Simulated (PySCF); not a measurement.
# LaNH3 at 4 levels of theory: results, times and hardware

LaNH3 has 5 atoms, and is taken here with a charge of +3 and with spin multiplicity 1. A run at the CAM-B3LYP level (62 basis functions) needed 2.3 s in PySCF, on 2 threads of an Arm Neoverse V1, building on an earlier run. Every run below took under ten seconds.

Neighbour distances: La–N 2.49 Å, N–H 1.05 Å. Single points with forces, computed with PySCF 2.14.0. Settings: La lcecp-1-SVP with ECP46, N def2-SVP, H def2-SVP (62 functions); density fitting; started from an earlier run. Each one ran with 2 threads of an Arm Neoverse V1.
- BLYP: 2.0 s; energy −86.79345 hartree, HOMO–LUMO gap 4.57 eV
- M06-L: 2.7 s; energy −86.85169 hartree, HOMO–LUMO gap 5.48 eV
- r²SCAN: 2.5 s; energy −86.82869 hartree, HOMO–LUMO gap 5.60 eV
- CAM-B3LYP: 2.3 s; energy −86.78013 hartree, HOMO–LUMO gap 9.45 eV

No ratio to BLYP is drawn for M06-L, r²SCAN or CAM-B3LYP, because of a start from an earlier run.

The CAM-B3LYP run was launched with `OMP_NUM_THREADS=2 python run.py`.

Each time is the wall time of a single run on a shared host, where other jobs can slow it. Results belong to these settings; their convergence is not shown here.
